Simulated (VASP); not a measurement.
How long does r²SCAN take for TbC?

The system is a crystal of composition TbC. A run at the r²SCAN level (2 atoms, 12×12×12 k mesh) finished in 36 min in VASP, with 1 MPI rank on an Intel Xeon.

Cell: 2 atoms, space group F-43m, edges of 3.793 Å, angles of 60°, 19.29 Å³ per atom. Single points with populations, computed with VASP 6.6.1. Settings: spin-polarised.

Method  Basis                k mesh    Gap (eV)  Pressure (GPa)  Net moment (μB)  Wall time  Hardware
PBE     PAW (C, Tb), 600 eV  6×6×6     none      −0.5            6.43             6.8 min    1 MPI rank, AMD EPYC (Zen 5)
r²SCAN  PAW (C, Tb), 800 eV  12×12×12  none      −1.8            6.76             36 min     1 MPI rank, Intel Xeon

No cost ratio is given, since the runs differ in hardware and settings. The time of r²SCAN includes a first step with PBE, which took 8.4 min.

Each step of the r²SCAN run was launched with:
    mpirun -np 1 vasp_std > vasp.out

Each time is the wall time of a single run on a host shared with other jobs, which makes it rough. Some runs may not have reached the lowest state. Results belong to these settings; their convergence is not shown here.
